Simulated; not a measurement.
# The cost of calculations on Be2S2

The system is an interface cell of composition Be2S2. A run at the HSE06 level (4 atoms, 4×3×4 k mesh) took 19 s, on one NVIDIA H100 GPU and 2 threads of an AMD EPYC 7R13 (Zen 3). Every run below took under a minute.

Cell: 4 atoms, edges of 3.421, 4.838 and 3.421 Å, angles of 90°. Single points with forces, populations and analysis of states, run with an electronic-structure code. Settings: a 4×3×4 k mesh; no spin polarisation. Each one ran with one NVIDIA H100 GPU and 2 threads of an AMD EPYC 7R13 (Zen 3).

| Method | Basis | Gap (eV) | Wall time |
| --- | --- | --- | --- |
| r²SCAN | PAW, 500 eV | 3.54 | 8.0 s |
| HSE06 | PAW, 420 eV | 4.04 | 19 s |

No ratio is drawn from the two times, since the runs differ in settings.

The HSE06 run was launched with `dft run in.yaml --threads 2 --pin off --max-ram 30400MiB --runs-dir r --events-out ev --progress --plain --backend cuda --devices 0, --max-vram 18GiB`.

Each time is the wall time of a single run on a shared host, where other jobs can slow it. Other jobs may have used the GPU too. The times of the program are those of a development build of December 2026. Gaps lie between the cell's highest filled and lowest empty level on the k mesh. Results belong to these settings; their convergence is not shown here.
